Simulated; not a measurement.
# BSi2NH6 at 11 levels of theory: results, times and hardware

BSi2NH6 (SMILES B1N[SiH2][SiH2]1) has 10 atoms, and is taken here as neutral and with spin multiplicity 1. A run at the CCSD(T)/def2-TZVPP level (230 basis functions) finished in 1.7 min, on 2 threads of an Arm Neoverse V1. Every run below took under five minutes.

Neighbour distances include: Si–Si 2.33 Å, Si–N 1.77 Å, B–Si 2.04 Å, B–N 1.40 Å. Single points, run with an electronic-structure code. Each run used 2 threads of an Arm Neoverse V1.

| Method | Basis | Energy (hartree) | Correlation energy (hartree) | HOMO–LUMO gap (eV) | Dipole (D) | Wall time | Notes |
| --- | --- | --- | --- | --- | --- | --- | --- |
| LDA | def2-TZVPP (230 functions) | −659.18390 | – | 4.16 | – | 1.9 s |  |
| revPBE-D4 | def2-TZVPP (230 functions) | −662.14974 | – | 4.33 | – | 3.3 s |  |
| B97M-V | def2-TZVPP (230 functions) | −662.12843 | – | 4.74 | – | 16 s |  |
| r²SCAN-D4 | def2-TZVPP (230 functions) | −662.17017 | – | 4.74 | 1.26 | 8.0 s | also forces |
| BHLYP-D4 | def2-TZVPP (230 functions) | −662.23848 | – | 8.32 | – | 4.7 s |  |
| HSE06-D4 | def2-TZVPP (230 functions) | −661.91459 | – | 5.52 | – | 4.9 s |  |
| PBE0-D4 | def2-TZVPP (230 functions) | −661.93337 | – | 6.29 | – | 4.2 s |  |
| PBE-QIDH | def2-TZVPP (230 functions) | −661.74212 | – | – | – | 8.5 s | 12 frozen orbitals |
| MP2 | def2-QZVPP (434 functions) | −661.18291 | −0.58851 | – | – | 30 s | 12 frozen orbitals |
| RPA@PBE | def2-TZVPP (230 functions) | −661.51001 | −0.99096 | – | – | 7.5 s | 12 frozen orbitals |
| CCSD(T) | def2-TZVPP (230 functions) | −661.19834 | −0.62547 | – | – | 1.7 min | 12 frozen orbitals |

At the same numerical settings on the same kind of machine, PBE-QIDH/def2-TZVPP took about 4.4 times as long as LDA/def2-TZVPP, RPA@PBE/def2-TZVPP about 3.9 times and CCSD(T)/def2-TZVPP about 53 times. No ratio to LDA/def2-TZVPP is drawn for r²SCAN-D4/def2-TZVPP or MP2/def2-QZVPP, since the runs differ in settings.

The CCSD(T)/def2-TZVPP run was launched with `dft run in.yaml --threads 2 --pin off --events-out ev --progress --plain --max-ram 4352MiB`.

Each time is the wall time of a single run on a host shared with other jobs, which makes it rough. The times of the program are those of a development build of December 2026. Unless noted, its times include a search for a lower state from other starts. Results belong to these settings; their convergence is not shown here.
